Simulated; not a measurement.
# Timings for InAl23N24: PBE and HSE06

The system is a periodic cell of composition InAl23N24. A run at the HSE06 level (96 atoms, 1×1×1 shifted k mesh) finished in 74 s, on one NVIDIA H100 GPU and 2 threads of an AMD EPYC 7R13 (Zen 3). Every run below took under five minutes.

Cell: 96 atoms, space group P1, edges of 9.443, 10.903 and 10.080 Å, angles of 90°, 10.81 Å³ per atom. Single points with forces, populations and analysis of states, run with an electronic-structure code. Settings: plane waves to 420 eV with PAW; a 1×1×1 shifted k mesh; no spin polarisation; symmetry off. Each run used one NVIDIA H100 GPU and 2 threads of an AMD EPYC 7R13 (Zen 3).

| Method | Gap (eV) | Largest force (eV/Å) | Wall time | Notes |
| --- | --- | --- | --- | --- |
| PBE | 4.00 | 4.415 | 7.6 s |  |
| HSE06 | 5.34 | 4.506 | 74 s | also fields on a grid |

No ratio is drawn from the two times, since the runs differ in settings. From PBE to HSE06 the gap goes from 4.00 to 5.34 eV. The forces show that the atoms are well away from equilibrium.

The HSE06 run was launched with `dft run in.yaml --threads 2 --pin off --max-ram 30400MiB --runs-dir r --events-out ev --progress --plain --backend cuda --devices 0, --max-vram 18GiB`.

Each time is the wall time of a single run on a host shared with other jobs, which makes it rough. Other jobs may have used the GPU too. The times of the program are those of a development build of December 2026. Gaps are read on the k mesh, which can miss the band edges. The results hold for the settings shown, and need not be converged.
